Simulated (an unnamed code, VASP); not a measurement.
# Timings for In2AlN3: r²SCAN

The system is a crystal of composition In2AlN3. A relaxation of cell and atoms at the r²SCAN+rVV10 level (6 atoms, 6×6×8 k mesh) finished in 60 min in VASP, with 1 MPI rank on an AMD EPYC (Zen 4).

Starting cell: 6 atoms, space group P6/mmm, edges of 5.802, 5.802 and 3.004 Å, angles of 90°, 90° and 120°, 14.60 Å³ per atom. Relaxation of cell and atoms, computed with VASP 6.6.1. Settings: plane waves to 660 eV with PAW (Al, In_d, N); a 6×6×8 k mesh; no spin polarisation. r²SCAN+rVV10 took 60 min with 1 MPI rank on an AMD EPYC (Zen 4). Result: relaxed volume 14.81 Å³/atom, no gap.

The time of r²SCAN+rVV10 includes a first relaxation with PBE, which took 8.3 min.

Starting cell: 6 atoms, space group P6/mmm, edges of 5.599, 5.599 and 3.090 Å, angles of 90°, 90° and 120°, 13.98 Å³ per atom. Relaxation of cell and atoms, run with the unnamed code. Further output: fields on a grid. Settings: plane waves to 420 eV with PAW; a 6×6×8 k mesh; no spin polarisation; PBEsol. Result: relaxed volume 14.60 Å³/atom, no gap.

Each step of the r²SCAN+rVV10 run was launched with `mpirun -np 1 vasp_std > vasp.out`.

Each time is the wall time of a single run on a host shared with other jobs, which makes it rough. Results belong to these settings; their convergence is not shown here.
